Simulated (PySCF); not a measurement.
# The cost of calculations on CH3AlCl2K

CH3AlCl2K has 8 atoms, and is taken here with a charge of +1 and with spin multiplicity 1. A run at the PBE0-D3(BJ)/def2-TZVP level (193 basis functions) took 8.1 s in PySCF, on 1 thread of an Arm Neoverse V1. Every run below took under ten seconds.

Neighbour distances include: K–Cl 3.17 to 3.19 Å, K–Al 3.96 Å, Al–Cl 2.13 Å, Al–C 1.91 Å. Single points, computed with PySCF 2.14.0 (with in-house routines). Settings: def2-TZVP (193 functions); density fitting. Each one ran with 1 thread of an Arm Neoverse V1.

| Method | Energy (hartree) | HOMO–LUMO gap (eV) | Wall time |
| --- | --- | --- | --- |
| BHandHLYP | −1802.71194 | 9.40 | 6.7 s |
| PBE0-D3(BJ) | −1802.09201 | 7.86 | 8.1 s |
| ωB97X-D3(BJ) | −1802.79101 | 11.64 | 8.7 s |

No ratio to BHandHLYP is drawn for PBE0-D3(BJ), since the runs differ in settings.

Times are wall-clock times, each measured once on a shared host, where other jobs can slow it. Results belong to these settings; their convergence is not shown here.
